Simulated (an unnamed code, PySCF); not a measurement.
How long does CCSD(T) take for TaClF4?

TaClF4 has 6 atoms, and is taken here as neutral and with spin multiplicity 1. A run at the CCSD(T)/def2-SVP level (106 basis functions) needed 2.8 min in PySCF, on 4 threads of an Intel Xeon Platinum 8375C (Ice Lake).

Neighbour distances: Ta–Cl 2.27 Å, Ta–F 1.85 to 1.87 Å. Single points, computed with PySCF 2.14.0. Settings: density fitting; core potential. Each run used 4 threads of an Intel Xeon Platinum 8375C (Ice Lake).

Method     Basis                       Energy (hartree)  Correlation energy (hartree)  HOMO–LUMO gap (eV)  Dipole (D)  Wall time  Notes
PBE-D4     def2-TZVPP (222 functions)  −916.63064        –                             5.39                0.63        11 s
SVWN5      def2-TZVPP (222 functions)  −913.06561        –                             5.31                0.72        7.5 s
r²SCAN-D4  def2-TZVPP (222 functions)  −917.00040        –                             5.88                0.64        17 s
B3LYP-D4   def2-TZVPP (222 functions)  −917.18738        –                             7.16                0.77        10 s
PBE0-D4    def2-TZVPP (222 functions)  −916.60434        –                             7.68                0.73        11 s
ωB97M-V    def2-TZVPP (222 functions)  −916.94703        –                             12.20               0.68        42 s
B2PLYP     def2-TZVPP (222 functions)  −916.70385        –                             –                   –           11 s       9 frozen orbitals
MP2        def2-TZVPP (222 functions)  −915.77934        −1.59094                      –                   –           4.5 s      9 frozen orbitals
CCSD(T)    def2-SVP (106 functions)    −914.68699        −1.19832                      –                   –           2.8 min    9 frozen orbitals

On like hardware and at like settings, ωB97M-V/def2-TZVPP took about 3.7 times as long as PBE-D4/def2-TZVPP, B2PLYP/def2-TZVPP about as long and MP2/def2-TZVPP about 0.39 times. A ratio under one can come from fewer iterations or a quieter host. No ratio to PBE-D4/def2-TZVPP is drawn for CCSD(T)/def2-SVP, since the runs differ in settings.

Neighbour distances at the start: Ta–Cl 2.47 Å, Ta–F 1.93 Å. Geometry optimisations, computed with the unnamed code. Settings: def2-SVP (106 functions); core potential.

Method  Energy (hartree)  Dipole (D)
PBE     −915.95583        0.00
HF      −913.48569        0.01
B3LYP   −916.50143        0.10

No ratio to PBE is drawn for B3LYP, since the runs differ in hardware.

The CCSD(T)/def2-SVP run was launched with:
    python input.py

Times are wall-clock times, each measured once on a shared host, where other jobs can slow it. The unnamed code was a development build of December 2026. The results hold for the settings shown, and need not be converged.
